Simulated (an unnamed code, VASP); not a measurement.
# TiCu2N2: PBEsol and r²SCAN

The system is a crystal of composition TiCu2N2. A relaxation of cell and atoms at the r²SCAN+rVV10 level (10 atoms, 4×6×6 k mesh) finished in 5.7 h in VASP, with 1 MPI rank on an AMD EPYC (Zen 5).

Starting cell: 10 atoms, space group C2/c, edges of 5.460, 5.200 and 5.200 Å, angles of 50.6°, 73.7° and 73.7°, 10.84 Å³ per atom. Relaxation of cell and atoms, computed with VASP 6.6.1. Settings: plane waves to 660 eV with PAW (Cu, N, Ti_sv); a 4×6×6 k mesh; no spin polarisation. r²SCAN+rVV10 took 5.7 h with 1 MPI rank on an AMD EPYC (Zen 5). Result: relaxed volume 11.09 Å³/atom, no gap.

The time of r²SCAN+rVV10 includes a first relaxation with PBE, which took 2.2 h.

Starting cell: 10 atoms, space group P-1, edges of 5.558, 5.709 and 6.616 Å, angles of 66.4°, 69.3° and 60.9°, 16.48 Å³ per atom. Relaxation of cell and atoms, computed with the unnamed code. Settings: plane waves to 420 eV with PAW; a 4×4×4 k mesh; no spin polarisation; PBEsol. Result: relaxed volume 10.84 Å³/atom, no gap.

Each step of the r²SCAN+rVV10 run was launched with `mpirun -np 1 vasp_std > vasp.out`.

Each time is the wall time of a single run on a host shared with other jobs, which makes it rough. The unnamed code was a development build of December 2026. The results hold for the settings shown, and need not be converged.
